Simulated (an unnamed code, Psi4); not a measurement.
C2H7Al

C2H7Al has 10 atoms, and is taken here with a charge of +1 and with spin multiplicity 2.

Neighbour distances: Al–C 1.95 Å, Al–H 1.60 Å, C–H 1.09 to 1.10 Å. Single points, computed with the unnamed code. Settings: def2-TZVP (141 functions); unrestricted; no search from other starts; started from an earlier run. Each one ran with 4 threads of an Arm Neoverse V2.

Method     Energy (hartree)  Wall time
PBE-D4     −322.27613        2.0 s
r²SCAN-D4  −322.45062        6.5 s
PBE0-D4    −322.31043        3.2 s

No ratio to PBE-D4 is drawn for r²SCAN-D4 or PBE0-D4, because of a start from an earlier run.

Another geometry was used too. Neighbour distances: Al–C 1.97 Å, Al–H 1.59 Å, C–H 1.10 Å. Single point, run with Psi4 1.11. Settings: def2-SVPD (120 functions); unrestricted; density fitting; density fitting for correlation. MP2 (7 frozen orbitals) result: energy −321.59722 hartree, correlation energy −0.36281 hartree.

The MP2/def2-SVPD run was launched with:
    python calc.py

Each time is the wall time of a single run on a shared host, where other jobs can slow it. The unnamed code was a development build of December 2026, and later builds may differ in speed. Results belong to these settings; their convergence is not shown here.
